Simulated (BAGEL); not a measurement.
# How long does B3LYP take for C3H4OS?

C3H4OS (SMILES S=C1CCO1) has 9 atoms, and is taken here as neutral and with spin multiplicity 1. A run at the B3LYP/cc-pVDZ level (94 basis functions) needed 11 s in BAGEL, on 1 thread of an Arm Neoverse V2.

Neighbour distances: C–S 1.60 Å, C–O 1.35 to 1.44 Å, C–C 1.51 to 1.53 Å, C–H 1.09 Å. Single points, run with BAGEL 1.2.2. Settings: cc-pVDZ (94 functions); density fitting with qzvpp-jkfit. Hardware for each run: 1 thread of an Arm Neoverse V2.
- HF: 2.0 s; energy −588.29335 hartree, HOMO–LUMO gap 11.96 eV, dipole 4.67 D
- B3LYP: 11 s; energy −590.12648 hartree, HOMO–LUMO gap 4.91 eV, dipole 4.06 D
- PBE0: 11 s; energy −589.75930 hartree, HOMO–LUMO gap 5.36 eV, dipole 4.16 D

No ratio to HF is drawn for B3LYP or PBE0, because of a very short run.

The B3LYP run was launched with `BAGEL_NUM_THREADS=1 BAGEL dft.json > dft.out`.

Each time is the wall time of a single run on a shared host, where other jobs can slow it. The results hold for the settings shown, and need not be converged.
